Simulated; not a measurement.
# ZrAu at 3 levels of theory: results, times and hardware

The system is a crystal of composition ZrAu. A run at the r²SCAN level (2 atoms, 10×10×10 k mesh) took 3.7 s, on 2 threads of an Arm Neoverse V2.

Cell: 2 atoms, space group Pm-3m, edges of 3.430 Å, angles of 90°, 20.17 Å³ per atom. Single points with forces, stress and populations, run with an electronic-structure code. Settings: a 10×10×10 k mesh; no spin polarisation. Each one ran with 2 threads of an Arm Neoverse V2.

| Method | Basis | Gap (eV) | Pressure (GPa) | Wall time | Notes |
| --- | --- | --- | --- | --- | --- |
| LDA | PAW, 420 eV | none | −8.9 | 1.2 s |  |
| PBEsol | PAW, 420 eV | none | −5.5 | 1.2 s |  |
| r²SCAN | PAW, 500 eV | none | −1.8 | 3.7 s | also fields on a grid |

No ratio to LDA is drawn for r²SCAN, since the runs differ in settings.

Starting cell: 2 atoms, space group Pm-3m, edges of 3.617 Å, angles of 90°, 23.65 Å³ per atom. Relaxation of cell and atoms, run with an electronic-structure code. Settings: plane waves to 500 eV with PAW; a 6×6×6 k mesh; no spin polarisation. r²SCAN took 13 s on 1 thread of an Arm Neoverse V2. Result: relaxed volume 19.95 Å³/atom, no gap.

The r²SCAN (single point) run was launched with `dft run input.yaml --threads 2 --pin off --max-ram 2662MiB --backend cpu --events-out ev --progress --plain --runs-dir out`.

Each time is the wall time of a single run on a host shared with other jobs, which makes it rough. The times of the program are those of a development build of December 2026. The results hold for the settings shown, and need not be converged.
